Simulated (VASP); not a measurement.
# InCl3: results and run times by method

The system is InCl3 in a periodic box. A run at the r²SCAN level (4 atoms, 1×1×1 k mesh) needed 12 min in VASP, with 1 MPI rank on an Intel Xeon Platinum 8488C (Sapphire Rapids).

Cell: 4 atoms, edges of 11.000, 13.000 and 13.000 Å, angles of 90°. Single points with forces and stress, computed with VASP 6.6.1. Settings: plane waves to 520 eV with PAW (Cl, In_d); a 1×1×1 k mesh; no spin polarisation. Hardware for each run: 1 MPI rank on an Intel Xeon Platinum 8488C (Sapphire Rapids).

| Method | Gap (eV) | Largest force (eV/Å) | Wall time |
| --- | --- | --- | --- |
| PBE | 4.27 | 0.340 | 2.6 min |
| SCAN | 4.79 | 0.023 | 11 min |
| r²SCAN | 4.86 | 0.087 | 12 min |

No ratio to PBE is drawn for SCAN or r²SCAN, since the runs differ in settings. The gap is 0.59 eV wider with r²SCAN than with PBE.

The r²SCAN run was launched with `mpirun -np 1 vasp_gam > vasp.out`.

Times are wall-clock times, each measured once on a shared host, where other jobs can slow it. Gaps lie between the cell's highest filled and lowest empty level on the k mesh. The results hold for the settings shown, and need not be converged.
